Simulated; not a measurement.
# CH6CuNO: results and run times by method

CH6CuNO has 10 atoms, and is taken here as neutral and with spin multiplicity 3, which need not be its ground state. A run at the PBE0-D4/def2-TZVP level (174 basis functions) needed 26 s, on 2 threads of an AMD EPYC 7R13 (Zen 3). Every run below took under a minute.

Neighbour distances include: Cu–O 1.79 Å, Cu–N 1.92 Å, C–O 1.39 Å, N–H 1.03 Å. Single points, run with an electronic-structure code. Settings: def2-TZVP (174 functions); unrestricted; no search from other starts. Hardware for each run: 2 threads of an AMD EPYC 7R13 (Zen 3).
- PBE-D4 (started from an earlier run): 11 s; energy −1811.75592 hartree
- r²SCAN-D4 (started from an earlier run): 22 s; energy −1812.08663 hartree
- PBE0-D4: 26 s; energy −1811.74616 hartree

No ratio to PBE-D4 is drawn for r²SCAN-D4 or PBE0-D4, because of different settings or a start from an earlier run.

The PBE0-D4 run was launched with `dft run in.yaml --threads 2 --pin off --events-out ev --progress --plain --max-ram 32768MiB --backend cpu`.

Times are wall-clock times, each measured once on a host shared with other jobs, which makes it rough. The times of the program are those of a development build of December 2026. The results hold for the settings shown, and need not be converged.
